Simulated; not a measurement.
# TbN6H18 at 3 levels of theory: results, times and hardware

TbN6H18 has 25 atoms, and is taken here with a charge of +4 and with spin multiplicity 6, which need not be its ground state. A run at the B3LYP-D4/def2-TZVP level (387 basis functions) took 6.0 min, on 4 threads of an Arm Neoverse V1, building on an earlier run. Every run below took under ten minutes.

Neighbour distances: Tb–N 2.50 Å, N–H 1.03 Å. Single points, run with an electronic-structure code. Settings: def2-TZVP (387 functions); unrestricted; no search from other starts; core potential. Each run used 4 threads of an Arm Neoverse V1.

| Method | Energy (hartree) | Wall time | Notes |
| --- | --- | --- | --- |
| PBE-D4 | −1161.15908 | 57 s | started from an earlier run |
| B3LYP-D4 | −1161.56671 | 6.0 min | started from an earlier run |
| PBE0-D4 | −1161.01146 | 6.0 min |  |

No ratio to PBE-D4 is drawn for B3LYP-D4 or PBE0-D4, because of different settings or a start from an earlier run. ⟨S²⟩ of the unrestricted determinant reaches 9.74, against 8.75 for a pure spin state.

The B3LYP-D4 run was launched with `dft run in.yaml --threads 4 --pin off --events-out ev --progress --plain --max-ram 6963MiB`.

Times are wall-clock times, each measured once on a shared host, where other jobs can slow it. The times of the program are those of a development build of December 2026. Results belong to these settings; their convergence is not shown here.
